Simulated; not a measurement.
# How long does PBE0 take for SiPH3Cl3F?

SiPH3Cl3F has 9 atoms, and is taken here as neutral and with spin multiplicity 1. A geometry optimisation at the PBE0/def2-SVP level (119 basis functions) finished in 16 s, on 4 threads of an Intel Xeon Platinum 8559C (Emerald Rapids). Every run below took under a minute.

Neighbour distances at the start: Si–Cl 2.02 to 2.03 Å, Si–F 1.60 Å, P–H 1.42 to 1.43 Å. No bond of normal length joins SiCl3F and PH3, which come within 2.13 Å. Geometry optimisation, computed with an electronic-structure code. Settings: def2-SVP (119 functions). PBE0 took 16 s on 4 threads of an Intel Xeon Platinum 8559C (Emerald Rapids). Result: energy −2111.77723 hartree, dipole 0.51 D.

Neighbour distances at the start: Si–Cl 2.02 to 2.04 Å, Si–F 1.59 Å, P–H 1.41 Å. No bond of normal length joins SiCl3F and PH3, which come within 2.14 Å. Geometry optimisation, computed with an electronic-structure code. Settings: def2-SVP (119 functions). HF took 25 s on 2 threads of an Arm Neoverse V1. Result: energy −2108.84743 hartree, dipole 0.69 D.

The PBE0 run was launched with `dft run input.yaml --threads 4 --pin off --max-ram 5120MiB --backend cpu --events-out ev --progress --plain --runs-dir out`.

Each time is the wall time of a single run on a host shared with other jobs, which makes it rough. The times of the program are those of a development build of December 2026. Unless noted, its times include a search for a lower state from other starts. Results belong to these settings; their convergence is not shown here.
